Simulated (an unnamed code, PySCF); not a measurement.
# How long does CCSD(T) take for CH9GeNOSi?

CH9GeNOSi (SMILES CN[SiH2][O][GeH3]) has 14 atoms, and is taken here as neutral and with spin multiplicity 1. A run at the CCSD(T)/def2-SVP level (137 basis functions) took 20 s in the unnamed code, on 4 threads of an Arm Neoverse V2.

Neighbour distances include: Ge–O 1.77 Å, Si–O 1.66 Å, Si–N 1.72 Å, C–N 1.44 Å. NMR calculations, computed with PySCF 2.14.0 (with in-house routines). Settings: pcSseg-1 (161 functions); density fitting. Hardware for each run: 1 thread of an Arm Neoverse V2.

| Method | Mean C shielding (ppm) | Mean H shielding (ppm) | HOMO–LUMO gap (eV) |
| --- | --- | --- | --- |
| BP86 | 146.2 | 27.35 | 5.07 |
| PBE | 146.8 | 27.28 | 5.04 |
| B3LYP | 146.7 | 27.65 | 6.83 |
| PBE0 | 152.5 | 27.52 | 7.30 |
| ωB97X-D | 152.7 | 27.70 | 10.97 |

Another geometry was used too. Neighbour distances include: Ge–O 1.79 Å, Si–O 1.67 Å, Si–N 1.73 Å, C–N 1.45 Å. Single points, computed with the unnamed code. Each run used 4 threads of an Arm Neoverse V2.

| Method | Basis | Energy (hartree) | Correlation energy (hartree) | Wall time | Notes |
| --- | --- | --- | --- | --- | --- |
| MP2 | def2-TZVPP (309 functions) | −2537.90545 | −1.01262 | 6.6 s | 17 frozen orbitals |
| CCSD(T) | def2-SVP (137 functions) | −2537.21951 | −0.90639 | 20 s | 17 frozen orbitals |

No ratio is drawn from the two times, since the runs differ in settings.

Another geometry was used too. Neighbour distances include: Ge–O 1.72 Å, Si–O 1.63 Å, Si–N 1.71 Å, C–N 1.44 Å. Single point, computed with the unnamed code. Settings: def2-SVP (137 functions); no search from other starts. r²SCAN-D4 took 1.5 s on 4 threads of an Arm Neoverse V2. Result: energy −2539.43725 hartree.

The CCSD(T)/def2-SVP run was launched with `dft run input.yaml --threads 4 --pin off --max-ram 7830MiB --events-out events.jsonl --progress --plain --runs-dir runs`.

Each time is the wall time of a single run on a host shared with other jobs, which makes it rough. The times of the unnamed code are those of a development build of December 2026. Unless noted, its times include a search for a lower state from other starts. The results hold for the settings shown, and need not be converged.
